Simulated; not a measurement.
# Timings for C4H6Cl2O: r²SCAN, CCSD(T) and more

C4H6Cl2O (SMILES ClC1COCC1Cl) has 13 atoms, and is taken here as neutral and with spin multiplicity 1. A run at the CCSD(T)/def2-SVP level (136 basis functions) needed 76 s, on 2 threads of an AMD EPYC (Zen 3).

Neighbour distances: C–Cl 1.82 Å, C–O 1.42 Å, C–C 1.53 Å, C–H 1.10 to 1.11 Å. Single points, run with an electronic-structure code. Each one ran with 2 threads of an AMD EPYC (Zen 3).

| Method | Basis | Energy (hartree) | Correlation energy (hartree) | HOMO–LUMO gap (eV) | Dipole (D) | Wall time | Notes |
| --- | --- | --- | --- | --- | --- | --- | --- |
| PBE0 | def2-SVPD (205 functions) | −1150.65722 | – | 7.29 | 0.64 | 23 s | also forces |
| MP2 | def2-TZVPP (323 functions) | −1150.20692 | −1.28242 | – | – | 33 s | 15 frozen orbitals |
| CCSD(T) | def2-SVP (136 functions) | −1149.44042 | −1.09540 | – | – | 76 s | 15 frozen orbitals |

No ratio to PBE0/def2-SVPD is drawn for MP2/def2-TZVPP or CCSD(T)/def2-SVP, since the runs differ in settings.

Another geometry was used too. Neighbour distances: C–Cl 1.77 to 1.78 Å, C–O 1.41 to 1.42 Å, C–C 1.53 to 1.54 Å, C–H 1.09 to 1.10 Å. Single point, run with an electronic-structure code. Settings: def2-SVP (136 functions); no search from other starts. r²SCAN-D4 took 4.5 s on 2 threads of an AMD EPYC (Zen 3). Result: energy −1150.99451 hartree, HOMO–LUMO gap 5.91 eV.

The CCSD(T)/def2-SVP run was launched with `dft run input.yaml --threads 2 --pin off --max-ram 5220MiB --events-out events.jsonl --progress --plain --runs-dir runs`.

Times are wall-clock times, each measured once on a host shared with other jobs, which makes it rough. The program was a development build of December 2026, and later builds may differ in speed. Unless noted, its times include a search for a lower state from other starts. Results belong to these settings; their convergence is not shown here.
